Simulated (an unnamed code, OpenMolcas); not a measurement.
The cost of calculations on BH2O2F

BH2O2F has 6 atoms, and is taken here with a charge of +1 and with spin multiplicity 2. A run at the CCSD(T)/def2-SVPD level (105 basis functions) took 5.7 min in the unnamed code, on 1 thread of an Arm Neoverse N1.

Neighbour distances: B–F 1.33 Å, B–O 1.35 to 1.36 Å, O–H 0.96 Å. Single points, run with the unnamed code. Settings: def2-SVPD (105 functions); unrestricted. Hardware for each run: 1 thread of an Arm Neoverse N1.

Method   Energy (hartree)  Correlation energy (hartree)  Wall time  Notes
BLYP     −275.84546        –                             44 s
PBE      −275.59143        –                             39 s
r²SCAN   −275.74201        –                             46 s
HF       −274.56307        –                             20 s
B3LYP    −275.87570        –                             24 s
PBE0     −275.58197        –                             24 s
ωB97M-V  −275.78562        –                             3.4 min
MP2      −275.17519        −0.61212                      14 s       4 frozen orbitals
CCSD(T)  −275.22362        −0.66055                      5.7 min    4 frozen orbitals

No ratio to PBE is drawn for the higher levels, because of different settings or searches for a lower state. MP2 gives 93 % of the correlation energy of CCSD(T). The T1 diagnostic reaches 0.064, so coupled cluster is less dependable here than usual.

The geometry is the same as above. Single points, computed with OpenMolcas 26.06. Settings: def2-SVPD (105 functions); unrestricted. Each run used 1 thread of an Arm Neoverse V2.

Method  Energy (hartree)
PBE     −275.59143
r²SCAN  −275.74201
HF      −274.56307
B3LYP   −275.87570

The CCSD(T) run was launched with:
    dft run job.yaml --threads 1 --pin off --max-ram 3480MiB --events-out events.jsonl --progress --plain --runs-dir runs

Times are wall-clock times, each measured once on a shared host, where other jobs can slow it. The unnamed code was a development build of December 2026, and later builds may differ in speed. Unless noted, its times include a search for a lower state from other starts. Results belong to these settings; their convergence is not shown here.
